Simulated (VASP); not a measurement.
What PBE and r²SCANh cost for YTi7O15

The system is a supercell of composition YTi7O15. A run at the r²SCANh level (23 atoms, 1×1×1 k mesh) finished in 12 min in VASP, with 1 MPI rank on an AMD EPYC 7R13 (Zen 3).

Cell: 23 atoms, edges of 6.567, 6.567 and 5.927 Å, angles of 90°, 11.11 Å³ per atom. Single points with forces, stress and populations, computed with VASP 6.6.1. Settings: a 1×1×1 k mesh; spin-polarised; total moment held.

Method   Basis                         Pressure (GPa)  Largest force (eV/Å)  Net moment (μB)  Wall time  Hardware                                          Notes
PBE      PAW (O, Ti_sv, Y_sv), 520 eV  7.8             0.125                 1.00             2.0 min    1 MPI rank, Intel Xeon Platinum 8375C (Ice Lake)
r²SCANh  PAW (O, Ti_sv, Y_sv), 580 eV  1.4             0.364                 1.00             12 min     1 MPI rank, AMD EPYC 7R13 (Zen 3)                 PRECFOCK = Fast

No cost ratio is given, since the runs differ in hardware and settings. The time of r²SCANh includes a first step with PBE, which took 2.4 min. A busy host probably lengthened the run of r²SCANh.

Each step of the r²SCANh run was launched with:
    mpirun -np 1 vasp_gam > vasp.out

Times are wall-clock times, each measured once on a host shared with other jobs, which makes it rough. The 1×1×1 mesh is coarse, and a denser one would cost more. Results belong to these settings; their convergence is not shown here.
